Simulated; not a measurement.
# What SVWN5 and CAM-B3LYP cost for CH5NO2Si

CH5NO2Si has 10 atoms, and is taken here with a charge of +1 and with spin multiplicity 2. A run at the CAM-B3LYP-D4/def2-SVPD level (150 basis functions) needed 3.7 s, on 4 threads of an Arm Neoverse V2. Every run below took under ten seconds.

Neighbour distances include: Si–O 1.63 Å, Si–N 1.67 Å, Si–C 1.81 Å, C–N 1.53 Å. Single points, computed with an electronic-structure code. Each one ran with 4 threads of an Arm Neoverse V2.

| Method | Basis | Energy (hartree) | Wall time | Notes |
| --- | --- | --- | --- | --- |
| SVWN5 | 6-31++G** (124 functions) | −532.50098 | 3.1 s | unrestricted |
| CAM-B3LYP-D4 | def2-SVPD (150 functions) | −535.19238 | 3.7 s | restricted open-shell |

No ratio is drawn from the two times, since the runs differ in settings.

The CAM-B3LYP-D4/def2-SVPD run was launched with `dft run in.yaml --threads 4 --pin off --events-out ev --progress --plain --max-ram 10444MiB`.

Each time is the wall time of a single run on a shared host, where other jobs can slow it. The program was a development build of December 2026, and later builds may differ in speed. Unless noted, its times include a search for a lower state from other starts. The results hold for the settings shown, and need not be converged.
